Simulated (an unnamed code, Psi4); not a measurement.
# GeH4S at 5 levels of theory: results, times and hardware

GeH4S has 6 atoms, and is taken here as neutral and with spin multiplicity 3, which need not be its ground state.

Neighbour distances: Ge–S 2.23 Å, Ge–H 1.53 Å, S–H 1.34 Å. Single points, run with the unnamed code. Settings: def2-TZVP (109 functions); unrestricted; no search from other starts. Each one ran with 4 threads of an Intel Xeon Platinum 8259CL (Cascade Lake).

| Method | Energy (hartree) | Wall time | Notes |
| --- | --- | --- | --- |
| PBE-D4 | −2476.94028 | 1.6 s | started from an earlier run |
| r²SCAN-D4 | −2477.39168 | 3.4 s | started from an earlier run |
| PBE0-D4 | −2477.02495 | 4.5 s |  |

No ratio to PBE-D4 is drawn for r²SCAN-D4 or PBE0-D4, because of different settings or a start from an earlier run.

Another geometry was used too. Neighbour distances: Ge–S 2.22 Å, Ge–H 1.53 to 1.54 Å, S–H 1.34 Å. Single points, run with Psi4 1.11. Settings: def2-SVPD (97 functions); unrestricted. Each one ran with 1 thread of an Intel Xeon 6975P-C (Granite Rapids).

| Method | Energy (hartree) | Dipole (D) | Notes |
| --- | --- | --- | --- |
| ωB97M-V | −2476.87142 | 2.12 |  |
| B2PLYP | −2476.50703 | – | 14 frozen orbitals; density fitting for correlation |

The B2PLYP/def2-SVPD run was launched with `psi4 -i calc.inp -o calc.out -n 1`.

Times are wall-clock times, each measured once on a host shared with other jobs, which makes it rough. The unnamed code was a development build of December 2026, and later builds may differ in speed. The results hold for the settings shown, and need not be converged.
